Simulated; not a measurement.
# The cost of calculations on K7Ta8CO24

The system is a supercell of composition K7Ta8CO24 with a charge of +2 per cell. A run at the HSE06 level (40 atoms, 1×1×1 shifted k mesh) needed 2.6 min, on 7 threads of an Arm Neoverse V2. Every run below took under five minutes.

Starting cell: 40 atoms, edges of 7.971 Å, angles of 90°, 12.66 Å³ per atom. Relaxation of the atoms, computed with an electronic-structure code. Further output: populations. Settings: plane waves to 420 eV with PAW; a 1×1×1 shifted k mesh; no spin polarisation; symmetry off. PBEsol took 59 s on one NVIDIA H100 GPU and 4 threads of an AMD EPYC 7R13 (Zen 3). Result: no gap.

Cell: 40 atoms, edges of 7.971 Å, angles of 90°, 12.66 Å³ per atom. Its atoms' positions may differ from those above. Single point with forces, populations and analysis of states, run with an electronic-structure code. Settings: plane waves to 420 eV with PAW; a 1×1×1 shifted k mesh; spin-polarised; symmetry off. HSE06 took 2.6 min on 7 threads of an Arm Neoverse V2. Result: gap 2.20 eV, largest force 0.350 eV/Å, net moment 1.00 μB.

The HSE06 run was launched with `dft run in.yaml --threads 7 --pin off --max-ram 13300MiB --runs-dir r --events-out ev --progress --plain`.

Times are wall-clock times, each measured once on a shared host, where other jobs can slow it. Other jobs may have used the GPU too. The program was a development build of December 2026, and later builds may differ in speed. With spin, its times can include a search for a lower state. Gaps lie between the cell's highest filled and lowest empty level on the k mesh. The 1×1×1 mesh is coarse, and a denser one would cost more. Results belong to these settings; their convergence is not shown here.
